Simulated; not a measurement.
# Timings for C2H7AlSSi: PBE, CCSD(T) and more

C2H7AlSSi has 12 atoms, and is taken here as neutral and with spin multiplicity 1. A run at the CCSD(T)/def2-TZVPP level (286 basis functions) finished in 90 s, on 4 threads of an Intel Xeon Platinum 8375C (Ice Lake).

Neighbour distances include: Al–S 2.35 Å, Al–Si 2.32 Å, C–S 1.79 Å, Si–C 1.87 to 1.89 Å. Single points, run with an electronic-structure code. Each run used 4 threads of an Intel Xeon Platinum 8375C (Ice Lake).

| Method | Basis | Energy (hartree) | Correlation energy (hartree) | HOMO–LUMO gap (eV) | Dipole (D) | Wall time | Notes |
| --- | --- | --- | --- | --- | --- | --- | --- |
| PBE-D4 | def2-TZVPP (286 functions) | −1010.01328 | – | 3.83 | 0.86 | 2.5 s | also forces |
| r²SCAN-D4 | def2-TZVPP (286 functions) | −1010.44581 | – | 4.29 | 0.87 | 4.4 s | also forces |
| PBE0-D4 | def2-TZVPP (286 functions) | −1010.10920 | – | 5.54 | – | 3.3 s |  |
| ωB97M-V | def2-TZVPP (286 functions) | −1010.46073 | – | 9.08 | 0.68 | 11 s | also forces |
| ωB97X-V | def2-TZVPP (286 functions) | −1010.40070 | – | 9.56 | – | 7.5 s |  |
| B2PLYP | def2-TZVPP (286 functions) | −1010.12219 | – | – | – | 6.0 s | 17 frozen orbitals |
| MP2 | def2-QZVPP (534 functions) | −1009.02094 | −0.78205 | – | – | 23 s | 17 frozen orbitals |
| CCSD(T) | def2-TZVPP (286 functions) | −1009.03227 | −0.82391 | – | – | 90 s | 17 frozen orbitals |

With matching settings and hardware, r²SCAN-D4/def2-TZVPP took about 1.7 times as long as PBE-D4/def2-TZVPP, and ωB97M-V/def2-TZVPP about 4.3 times. No ratio to PBE-D4/def2-TZVPP is drawn for the other higher levels, since the runs differ in settings.

The CCSD(T)/def2-TZVPP run was launched with `dft run in.yaml --threads 4 --pin off --events-out ev --progress --plain --max-ram 10444MiB`.

Each time is the wall time of a single run on a shared host, where other jobs can slow it. The times of the program are those of a development build of December 2026. Unless noted, its times include a search for a lower state from other starts. Results belong to these settings; their convergence is not shown here.
